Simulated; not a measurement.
# What r²SCAN and CCSD(T) cost for GeSiClF

GeSiClF (SMILES F[Si](Cl)=[Ge]) has 4 atoms, and is taken here as neutral and with spin multiplicity 3, which need not be its ground state. A run at the CCSD(T)/def2-TZVPP level (163 basis functions) finished in 53 s, on 2 threads of an Arm Neoverse V2. Every run below took under a minute.

Neighbour distances: Ge–Si 2.33 Å, Si–Cl 2.07 Å, Si–F 1.62 Å. Single points, run with an electronic-structure code. Settings: unrestricted. Each run used 2 threads of an Arm Neoverse V2.

| Method | Basis | Energy (hartree) | Correlation energy (hartree) | Dipole (D) | Wall time | Notes |
| --- | --- | --- | --- | --- | --- | --- |
| PBE0 | def2-TZVPD (183 functions) | −2926.03405 | – | 0.87 | 8.4 s | also forces |
| CCSD(T) | def2-TZVPP (163 functions) | −2924.16976 | −0.79649 | – | 53 s | 20 frozen orbitals |

No cost ratio is given, since the runs differ in settings.

Another geometry was used too. Neighbour distances: Ge–Si 2.26 Å, Si–Cl 2.04 Å, Si–F 1.63 Å. Single point, run with an electronic-structure code. Settings: def2-SVP (82 functions); unrestricted; no search from other starts. r²SCAN-D4 took 1.9 s on 2 threads of an Arm Neoverse V2. Result: energy −2925.90552 hartree.

The CCSD(T)/def2-TZVPP run was launched with `dft run input.yaml --threads 2 --pin off --max-ram 4350MiB --events-out events.jsonl --progress --plain --runs-dir runs`.

Times are wall-clock times, each measured once on a host shared with other jobs, which makes it rough. The program was a development build of December 2026, and later builds may differ in speed. Unless noted, its times include a search for a lower state from other starts. The results hold for the settings shown, and need not be converged.
